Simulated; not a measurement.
Ge17H24 at 2 levels of theory: results, times and hardware

Ge17H24 has 41 atoms, and is taken here as neutral and with spin multiplicity 3, which need not be its ground state. A run at the PBE0-D4/def2-TZVP level (960 basis functions) needed 23 s, on one NVIDIA H100 GPU and 11 threads of an AMD EPYC 7R13 (Zen 3). Every run below took under a minute.

Neighbour distances: Ge–Ge 2.43 to 2.44 Å, Ge–H 1.54 to 1.55 Å. Single points, computed with an electronic-structure code. Settings: def2-TZVP (960 functions); unrestricted; no search from other starts; density fitting. Hardware for each run: one NVIDIA H100 GPU and 11 threads of an AMD EPYC 7R13 (Zen 3).

Method   Energy (hartree)  Wall time  Notes
PBE-D4   −35318.43918      12 s       started from an earlier run
PBE0-D4  −35319.36738      23 s

No ratio is drawn from the two times, since the runs differ in settings.

The PBE0-D4 run was launched with:
    dft run in.yaml --threads 11 --pin off --events-out ev --progress --plain --max-ram 110592MiB --backend cuda --devices 0, --max-vram 75GiB

Times are wall-clock times, each measured once on a host shared with other jobs, which makes it rough. The times of the program are those of a development build of December 2026. Results belong to these settings; their convergence is not shown here.
